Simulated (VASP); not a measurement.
La2N: results and run times by method

The system is a slab of composition La2N. A run at the r²SCAN-D3(BJ) level (3 atoms, 15×15×1 k mesh) finished in 68 min in VASP, with 1 MPI rank on an Intel Xeon.

Cell: 3 atoms, edges of 3.701, 3.701 and 30.000 Å, angles of 90°, 90° and 120°. Single points with forces and stress, run with VASP 6.6.1. Settings: a 15×15×1 k mesh; no spin polarisation. Each run used 1 MPI rank on an Intel Xeon.

Method         Basis                Gap (eV)  Largest force (eV/Å)  Wall time  Notes
PBE-D3(BJ)     PAW (La, N), 520 eV  none      0.007                 8.4 min
r²SCAN-D3(BJ)  PAW (La, N), 580 eV  none      0.060                 68 min     also fields on a grid

No cost ratio is given, since the runs differ in settings. The time of r²SCAN-D3(BJ) includes a first step with PBE, which took 6.9 min.

Each step of the r²SCAN-D3(BJ) run was launched with:
    mpirun -np 1 vasp_std > vasp.out

Times are wall-clock times, each measured once on a shared host, where other jobs can slow it. Results belong to these settings; their convergence is not shown here.
